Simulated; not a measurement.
# AlH4Cl at 2 levels of theory: results, times and hardware

AlH4Cl has 6 atoms, and is taken here as neutral and with spin multiplicity 1. A geometry optimisation at the PBE0-D4/6-31G* level (46 basis functions) finished in 11 s, on 1 thread of an AMD EPYC 7R43 (Zen 3). Every run below took under a minute.

Neighbour distances at the start: Al–Cl 2.19 Å, Al–H 1.58 Å, H–H 0.71 Å. No bond of normal length joins AlH2Cl and H2, which come within 2.42 Å. Geometry optimisation, run with an electronic-structure code. Settings: 6-31G* (46 functions). PBE0-D4 took 11 s on 1 thread of an AMD EPYC 7R43 (Zen 3). Result: energy −704.74391 hartree, dipole 1.89 D.

Neighbour distances at the start: Al–Cl 2.19 Å, Al–H 1.57 to 1.58 Å, H–H 0.71 Å. No bond of normal length joins AlH2Cl and H2, which come within 2.41 Å. Geometry optimisation, computed with an electronic-structure code. Settings: def2-mTZVP (56 functions). r²SCAN-D4 took 22 s on 1 thread of an Arm Neoverse V1. Result: energy −704.99972 hartree, dipole 1.76 D.

The PBE0-D4/6-31G* run was launched with `dft run input.yaml --threads 1 --pin off --max-ram 2048MiB --backend cpu --events-out ev --progress --plain --runs-dir out`.

Times are wall-clock times, each measured once on a host shared with other jobs, which makes it rough. The times of the program are those of a development build of December 2026. Unless noted, its times include a search for a lower state from other starts. The results hold for the settings shown, and need not be converged.
